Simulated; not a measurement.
# How long does CCSD(T) take for C7H8O2S?

C7H8O2S has 18 atoms, and is taken here with a charge of +1 and with spin multiplicity 2. A run at the CCSD(T)/def2-TZVPP level (433 basis functions) finished in 5.6 min, on one NVIDIA H100 GPU and 4 threads of an AMD EPYC 7R13 (Zen 3). Every run below took under ten minutes.

Neighbour distances: S–O 1.44 Å, C–S 1.77 Å, C–C 1.39 Å, C–H 1.08 to 1.09 Å. Single points, computed with an electronic-structure code. Settings: unrestricted. Each run used one NVIDIA H100 GPU and 4 threads of an AMD EPYC 7R13 (Zen 3).

| Method | Basis | Energy (hartree) | Correlation energy (hartree) | Wall time | Notes |
| --- | --- | --- | --- | --- | --- |
| PBE-D4 | def2-TZVPP (433 functions) | −819.36473 | – | 15 s |  |
| r²SCAN-D4 | def2-TZVPP (433 functions) | −819.77246 | – | 35 s |  |
| B3LYP-D4 | def2-TZVPP (433 functions) | −820.05744 | – | 45 s |  |
| PBE0-D4 | def2-TZVPP (433 functions) | −819.40228 | – | 30 s |  |
| ωB97M-V | def2-TZVPP (433 functions) | −819.82910 | – | 59 s |  |
| B2PLYP | def2-TZVPP (433 functions) | −819.54020 | – | 24 s | 14 frozen orbitals |
| MP2 | def2-QZVPP (823 functions) | −818.69158 | −1.83191 | 43 s | 14 frozen orbitals |
| CCSD(T) | def2-TZVPP (433 functions) | −818.66800 | −1.84038 | 5.6 min | 14 frozen orbitals |

No ratio to PBE-D4/def2-TZVPP is drawn for the higher levels, because of different settings or searches for a lower state.

The CCSD(T)/def2-TZVPP run was launched with `dft run in.yaml --threads 4 --pin off --events-out ev --progress --plain --max-ram 63488MiB --backend cuda --devices 0, --max-vram 37GiB`.

Times are wall-clock times, each measured once on a shared host, where other jobs can slow it. Other jobs may have used the GPU too. The times of the program are those of a development build of December 2026. Unless noted, its times include a search for a lower state from other starts. The results hold for the settings shown, and need not be converged.
